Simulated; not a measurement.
# The cost of calculations on Sb2F13

The system is a periodic cell of composition Sb2F13. A relaxation of cell and atoms at the r²SCAN level (15 atoms, 6×6×6 k mesh) finished in 17 min, on 4 threads of an Arm Neoverse V1.

Starting cell: 15 atoms, space group P-1, edges of 5.536, 7.199 and 7.968 Å, angles of 64.1°, 80.5° and 80.8°, 18.69 Å³ per atom. Relaxation of cell and atoms, run with an electronic-structure code. Settings: plane waves to 500 eV with PAW; a 6×6×6 k mesh; no spin polarisation. r²SCAN took 17 min on 4 threads of an Arm Neoverse V1. Result: relaxed volume 15.37 Å³/atom, no gap.

Starting cell: 15 atoms, space group P-1, edges of 5.536, 7.199 and 7.968 Å, angles of 64.1°, 80.5° and 80.8°, 18.69 Å³ per atom. Its atoms' positions may differ from those above. Relaxation of cell and atoms, computed with an electronic-structure code. Settings: plane waves to 420 eV with PAW; a 6×6×6 k mesh; no spin polarisation. PBE took 21 min on 4 threads of an Intel Xeon at 2.5 GHz (Skylake/Cascade Lake). Result: relaxed volume 19.85 Å³/atom, no gap.

The r²SCAN run was launched with `dft run input.yaml --threads 4 --pin off --max-ram 8192MiB --backend cpu --events-out ev --progress --plain --runs-dir out`.

Each time is the wall time of a single run on a host shared with other jobs, which makes it rough. The program was a development build of December 2026, and later builds may differ in speed. The results hold for the settings shown, and need not be converged.
